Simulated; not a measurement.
# How long does CCSD(T) take for C2H8GeSSi?

C2H8GeSSi (SMILES C=[CH][GeH]([SiH3])[SH]) has 13 atoms, and is taken here as neutral and with spin multiplicity 1. A run at the CCSD(T)/def2-SVP level (136 basis functions) finished in 12 s, on 2 threads of an Intel Xeon 6975P-C (Granite Rapids).

Neighbour distances include: Ge–S 2.27 Å, Ge–Si 2.41 Å, Ge–C 1.96 Å, C–C 1.34 Å. Single points, computed with an electronic-structure code. Each run used 2 threads of an Intel Xeon 6975P-C (Granite Rapids).
- MP2 (def2-TZVPP, 306 functions; 21 frozen orbitals): 9.6 s; energy −2843.16890 hartree, correlation energy −0.88764 hartree
- CCSD(T) (def2-SVP, 136 functions; 21 frozen orbitals): 12 s; energy −2842.50729 hartree, correlation energy −0.81973 hartree

No ratio is drawn from the two times, since the runs differ in settings.

Another geometry was used too. Neighbour distances include: Ge–S 2.24 Å, Ge–Si 2.37 Å, Ge–C 1.97 Å, C–C 1.32 Å. Single point, computed with an electronic-structure code. Settings: def2-SVP (136 functions); no search from other starts. r²SCAN-D4 took 1.7 s on 2 threads of an Intel Xeon 6975P-C (Granite Rapids). Result: energy −2845.06386 hartree, HOMO–LUMO gap 4.68 eV.

The CCSD(T)/def2-SVP run was launched with `dft run input.yaml --threads 2 --pin off --max-ram 5220MiB --events-out events.jsonl --progress --plain --runs-dir runs`.

Each time is the wall time of a single run on a host shared with other jobs, which makes it rough. The program was a development build of December 2026, and later builds may differ in speed. Unless noted, its times include a search for a lower state from other starts. The results hold for the settings shown, and need not be converged.
